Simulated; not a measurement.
# The cost of calculations on BGeH5Te

BGeH5Te (SMILES B[Te][GeH3]) has 8 atoms, and is taken here as neutral and with spin multiplicity 3, which need not be its ground state. A run at the PBE0/def2-TZVPD level (195 basis functions) took 20 s, on 2 threads of an Intel Xeon at 2.7 GHz. Every run below took under a minute.

Neighbour distances: Ge–Te 2.60 Å, B–Te 2.12 Å, Ge–H 1.55 Å, B–H 1.21 Å. Single point, computed with an electronic-structure code. Settings: def2-TZVPD (195 functions); unrestricted; core potential. PBE0 took 20 s on 2 threads of an Intel Xeon at 2.7 GHz. Result: energy −2372.48338 hartree.

Another geometry was used too. Neighbour distances: Ge–Te 2.52 Å, B–Te 2.09 Å, Ge–H 1.50 Å, B–H 1.17 Å. Single point, computed with an electronic-structure code. Settings: def2-SVP (97 functions); unrestricted; no search from other starts; core potential. r²SCAN-D4 took 2.9 s on 2 threads of an Intel Xeon at 2.7 GHz. Result: energy −2372.54550 hartree.

The PBE0/def2-TZVPD run was launched with `dft run input.yaml --threads 2 --pin off --max-ram 4350MiB --events-out events.jsonl --progress --plain --runs-dir runs`.

Each time is the wall time of a single run on a shared host, where other jobs can slow it. The times of the program are those of a development build of December 2026. Unless noted, its times include a search for a lower state from other starts. The results hold for the settings shown, and need not be converged.
